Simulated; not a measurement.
# Timings for Ca2TaO4: PBE and r²SCAN

The system is a crystal of composition Ca2TaO4. A run at the r²SCAN level (14 atoms, 6×6×6 k mesh) finished in 1.9 min, on 1 thread of an Intel Xeon at 2.7 GHz. Every run below took under ten minutes.

Starting cell: 14 atoms, space group Cmce, edges of 6.512, 6.512 and 5.847 Å, angles of 90°, 90° and 129.9°, 13.59 Å³ per atom. Relaxation of cell and atoms, run with an electronic-structure code. Further output: fields on a grid. Settings: plane waves to 420 eV with PAW; a 6×6×6 k mesh; no spin polarisation. PBE took 7.2 min on 1 thread of an Intel Xeon at 2.7 GHz. Result: relaxed volume 13.59 Å³/atom, no gap.

Another cell: 14 atoms, space group Cmce, edges of 6.482, 6.482 and 5.877 Å, angles of 90°, 90° and 129.6°, 13.59 Å³ per atom. Single point with forces and stress, computed with an electronic-structure code. Settings: plane waves to 500 eV with PAW; a 6×6×6 k mesh; no spin polarisation. r²SCAN took 1.9 min on 1 thread of an Intel Xeon at 2.7 GHz. Result: no gap, pressure −3.6 GPa, largest force 0.234 eV/Å.

The r²SCAN run was launched with `dft run input.yaml --threads 1 --pin off --max-ram 2560MiB --backend cpu --events-out ev --progress --plain --runs-dir out`.

Times are wall-clock times, each measured once on a host shared with other jobs, which makes it rough. The program was a development build of December 2026, and later builds may differ in speed. The results hold for the settings shown, and need not be converged.
